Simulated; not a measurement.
# CH5SSi at 6 levels of theory: results, times and hardware

CH5SSi has 8 atoms, and is taken here with a charge of +1 and with spin multiplicity 1. A run at the CCSD(T)/def2-TZVPP level (185 basis functions) finished in 26 s, on 2 threads of an Arm Neoverse V2. Every run below took under a minute.

Neighbour distances: C–S 1.58 Å, Si–C 1.87 Å, S–H 1.35 to 1.38 Å, Si–H 1.47 to 1.49 Å. Single points, computed with an electronic-structure code. Settings: def2-TZVPP (185 functions). Each run used 2 threads of an Arm Neoverse V2.

| Method | Energy (hartree) | Correlation energy (hartree) | HOMO–LUMO gap (eV) | Wall time | Notes |
| --- | --- | --- | --- | --- | --- |
| PBE-D4 | −728.01799 | – | – | 1.6 s |  |
| r²SCAN-D4 | −728.31203 | – | – | 3.3 s |  |
| B3LYP-D4 | −728.44188 | – | – | 1.9 s |  |
| PBE0-D4 | −728.07843 | – | 3.87 | 2.2 s |  |
| ωB97M-V | −728.31229 | – | – | 8.0 s |  |
| CCSD(T) | −727.37562 | −0.51659 | – | 26 s | 11 frozen orbitals |

With matching settings and hardware, r²SCAN-D4 took about 2.0 times as long as PBE-D4, ωB97M-V about 5.0 times and CCSD(T) about 16 times.

The CCSD(T) run was launched with `dft run in.yaml --threads 2 --pin off --events-out ev --progress --plain --max-ram 4352MiB`.

Times are wall-clock times, each measured once on a shared host, where other jobs can slow it. The times of the program are those of a development build of December 2026. Unless noted, its times include a search for a lower state from other starts. The results hold for the settings shown, and need not be converged.
